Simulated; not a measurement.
# The cost of calculations on ZnSiNH5S

ZnSiNH5S has 9 atoms, and is taken here as neutral and with spin multiplicity 1. A run at the r²SCAN-D4/def2-SVP level (106 basis functions) took 2.6 s, on 2 threads of an Arm Neoverse V1. Every run below took under ten seconds.

Neighbour distances include: Zn–S 2.43 Å, Zn–Si 2.47 Å, Zn–N 2.11 Å, Si–S 2.41 Å. Single points, computed with an electronic-structure code. Each one ran with 2 threads of an Arm Neoverse V1.

| Method | Basis | Energy (hartree) | Wall time | Notes |
| --- | --- | --- | --- | --- |
| r²SCAN-D4 | def2-SVP (106 functions) | −2524.24547 | 2.6 s | no search from other starts |
| HF | STO-3G (46 functions) | −2492.57620 | 2.5 s |  |

No cost ratio is given, since the runs differ in settings.

The r²SCAN-D4/def2-SVP run was launched with `dft run input.yaml --threads 2 --pin off --max-ram 4350MiB --events-out events.jsonl --progress --plain --runs-dir runs`.

Times are wall-clock times, each measured once on a shared host, where other jobs can slow it. The program was a development build of December 2026, and later builds may differ in speed. Unless noted, its times include a search for a lower state from other starts. Results belong to these settings; their convergence is not shown here.
